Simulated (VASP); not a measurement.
# GeCl2 at 2 levels of theory: results, times and hardware

The system is a crystal of composition GeCl2. A run at the r²SCAN level (6 atoms, 9×9×2 k mesh) needed 11 min in VASP, with 1 MPI rank on an Intel Xeon (Emerald Rapids).

Cell: 6 atoms, space group P6_3/mmc, edges of 3.882, 3.882 and 13.211 Å, angles of 90°, 90° and 120°, 28.74 Å³ per atom. Single points with forces, stress and fields on a grid, computed with VASP 6.6.1. Settings: a 9×9×2 k mesh; no spin polarisation.

| Method | Basis | Gap (eV) | Pressure (GPa) | Largest force (eV/Å) | Wall time | Hardware |
| --- | --- | --- | --- | --- | --- | --- |
| PBE-D3(BJ) | PAW (Cl, Ge_d), 500 eV | 2.57 | −0.1 | 0.006 | 94 s | 1 MPI rank, Intel Xeon |
| r²SCAN | PAW (Cl, Ge_d), 550 eV | 2.88 | −0.2 | 0.104 | 11 min | 1 MPI rank, Intel Xeon (Emerald Rapids) |

No cost ratio is given, since the runs differ in hardware and settings. The time of r²SCAN includes a first step with PBE, which took 2.5 min.

Each step of the r²SCAN run was launched with `mpirun -np 1 vasp_std > vasp.out`.

Times are wall-clock times, each measured once on a shared host, where other jobs can slow it. Gaps are read on the k mesh, which can miss the band edges. Results belong to these settings; their convergence is not shown here.
